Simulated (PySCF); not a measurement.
# The cost of calculations on C12H18

C12H18 (SMILES CCc1cc(C)c(C)c(C)c1C) has 30 atoms, and is taken here as neutral and with spin multiplicity 1. An NMR calculation at the PBE0/6-31G* level (204 basis functions) took 36 s in PySCF, on 1 thread of an Intel Xeon 6975P-C (Granite Rapids).

Neighbour distances: C–C 1.38 to 1.53 Å, C–H 1.08 to 1.09 Å. NMR calculation, run with PySCF 2.14.0 (with in-house routines). Settings: 6-31G* (204 functions); density fitting. PBE0 took 36 s on 1 thread of an Intel Xeon 6975P-C (Granite Rapids). Result: mean C shielding 121.7 ppm, mean H shielding 30.04 ppm, HOMO–LUMO gap 6.67 eV.

Another geometry was used too. Neighbour distances: C–C 1.39 to 1.53 Å, C–H 1.09 Å. Single point, computed with PySCF 2.14.0 (with in-house routines). Settings: 6-31G* (204 functions); density fitting. revPBE took 38 s on 1 thread of an Intel Xeon 6975P-C (Granite Rapids). Result: energy −467.97528 hartree, HOMO–LUMO gap 4.78 eV, dipole 0.40 D.

Times are wall-clock times, each measured once on a host shared with other jobs, which makes it rough. The results hold for the settings shown, and need not be converged.
